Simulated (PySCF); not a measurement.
# What B3LYP and PBE0 cost for C3H20AlGe2NOSi2

C3H20AlGe2NOSi2 (SMILES N.[CH3][Al]([CH3])[O][Ge]([SiH3])([GeH3])[CH2][SiH3]) has 30 atoms, and is taken here as neutral and with spin multiplicity 1. An NMR calculation at the PBE0/pcSseg-1 level (339 basis functions) needed 4.2 min in PySCF, on 1 thread of an Arm Neoverse V2. Every run below took under five minutes.

Neighbour distances include: Ge–Ge 2.41 Å, Ge–Si 2.37 Å, Ge–O 1.81 Å, Ge–C 2.01 Å. No bond of normal length joins C3H17AlGe2OSi2 and NH3, which come within 2.56 Å. NMR calculations, run with PySCF 2.14.0 (with in-house routines). Settings: density fitting. Each one ran with 1 thread of an Arm Neoverse V2.
- B3LYP (def2-SVP, 288 functions): 2.8 min; mean C shielding 192.7 ppm, mean H shielding 30.12 ppm, HOMO–LUMO gap 6.15 eV
- PBE0 (pcSseg-1, 339 functions; also field gradients): 4.2 min; mean C shielding 189.3 ppm, mean H shielding 29.90 ppm, HOMO–LUMO gap 6.49 eV

No cost ratio is given, since the runs differ in settings.

Times are wall-clock times, each measured once on a host shared with other jobs, which makes it rough. The results hold for the settings shown, and need not be converged.
